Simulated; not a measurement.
# The cost of calculations on In31SiHO48

The system is a supercell of composition In31SiHO48. A run at the HSE06 level (81 atoms, 1×1×1 shifted k mesh) took 42 s, on one NVIDIA GB300 GPU and 8 threads of an Arm Neoverse V2. Every run below took under a minute.

Cell: 81 atoms, edges of 10.161 Å, angles of 90°, 12.95 Å³ per atom. Single point with forces, populations and analysis of states, computed with an electronic-structure code. Settings: plane waves to 420 eV with PAW; a 1×1×1 shifted k mesh; no spin polarisation; symmetry off. HSE06 took 42 s on one NVIDIA GB300 GPU and 8 threads of an Arm Neoverse V2. Result: gap 2.08 eV, largest force 0.325 eV/Å.

Starting cell: 81 atoms, edges of 10.161 Å, angles of 90°, 12.95 Å³ per atom. Its atoms' positions may differ from those above. Relaxation of the atoms, run with an electronic-structure code. Further output: populations. Settings: plane waves to 420 eV with PAW; a 1×1×1 shifted k mesh; no spin polarisation; symmetry off. PBEsol took 16 s on one NVIDIA GB300 GPU and 8 threads of an Arm Neoverse V2. Result: gap 1.11 eV.

The HSE06 run was launched with `dft run in.yaml --threads 8 --pin off --max-ram 118750MiB --runs-dir r --events-out ev --progress --plain --backend cuda --devices 0,`.

Times are wall-clock times, each measured once on a host shared with other jobs, which makes it rough. Other jobs may have used the GPU too. The times of the program are those of a development build of December 2026. Gaps lie between the cell's highest filled and lowest empty level on the k mesh. The results hold for the settings shown, and need not be converged.
